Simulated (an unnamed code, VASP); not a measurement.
# What PBE and r²SCAN cost for Ti2N2I2

The system is a slab of composition Ti2N2I2. A run at the r²SCAN level (6 atoms, 2×5×1 k mesh) took 16 min in VASP, with 1 MPI rank on an Intel Xeon 6975P-C (Granite Rapids).

Cell: 6 atoms, edges of 9.271, 4.056 and 11.541 Å, angles of 90°, 90° and 89.9°. Single point with forces, stress and populations, computed with VASP 6.6.1. Settings: plane waves to 580 eV with PAW (I, N, Ti_sv); a 2×5×1 k mesh; spin-polarised. r²SCAN took 16 min with 1 MPI rank on an Intel Xeon 6975P-C (Granite Rapids). Result: gap 0.80 eV, largest force 5.770 eV/Å.

The forces show that the atoms are well away from equilibrium. The time of r²SCAN includes a first step with PBE, which took 6.3 min.

Another structure of this composition: 6 atoms, edges of 3.515, 3.941 and 18.642 Å, angles of 90°. Single point with forces and analysis of states, computed with the unnamed code. Settings: plane waves to 420 eV with PAW; an 18×16×1 k mesh; no spin polarisation; PBE. Result: gap 0.15 eV, largest force 0.901 eV/Å.

The forces show that the atoms are well away from equilibrium.

Each step of the r²SCAN run was launched with `mpirun -np 1 vasp_std > vasp.out`.

Times are wall-clock times, each measured once on a host shared with other jobs, which makes it rough. The unnamed code was a development build of December 2026. Gaps lie between the cell's highest filled and lowest empty level on the k mesh. Results belong to these settings; their convergence is not shown here.
